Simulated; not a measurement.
# LiO2 at 6 levels of theory: results, times and hardware

LiO2 has 3 atoms, and is taken here as neutral and with spin multiplicity 2. A geometry optimisation at the MP2/def2-TZVPP level (81 basis functions) finished in 13 s, on 1 thread of an AMD EPYC 7R43 (Zen 3). Every run below took under five minutes.

Neighbour distances at the start: O–O 1.33 Å, Li–O 1.74 Å. Geometry optimisations, computed with an electronic-structure code. Settings: unrestricted.
- PBE-D4 (def2-TZVPP, 81 functions): 12 s on 2 threads of an Arm Neoverse N1; energy −157.79914 hartree, dipole 5.55 D
- r²SCAN-D4 (def2-TZVPP, 81 functions): 24 s on 2 threads of an Arm Neoverse N1; energy −157.88948 hartree, dipole 5.76 D
- B3LYP-D4 (def2-TZVPP, 81 functions): 12 s on 2 threads of an Arm Neoverse N1; energy −157.97530 hartree, dipole 5.69 D
- B2PLYP (def2-TZVPP, 81 functions; 2 frozen orbitals): 43 s on 2 threads of an Arm Neoverse N1; energy −157.86751 hartree
- MP2 (def2-TZVPP, 81 functions; 2 frozen orbitals): 13 s on 1 thread of an AMD EPYC 7R43 (Zen 3); energy −157.66472 hartree, correlation energy −0.50215 hartree
- CCSD(T) (cc-pV(T+d)Z; 2 frozen orbitals): 96 s on 4 threads of an Intel Xeon Platinum 8375C (Ice Lake); energy −157.66756 hartree, correlation energy −0.51058 hartree

No ratio to PBE-D4/def2-TZVPP is drawn for the higher levels, because of different hardware or settings or possibly different numbers of steps.

The MP2/def2-TZVPP run was launched with `dft run input.yaml --threads 1 --pin off --max-ram 2560MiB --backend cpu --events-out ev --progress --plain --runs-dir out`.

Times are wall-clock times, each measured once on a host shared with other jobs, which makes it rough. The program was a development build of December 2026, and later builds may differ in speed. Unless noted, its times include a search for a lower state from other starts. The results hold for the settings shown, and need not be converged.
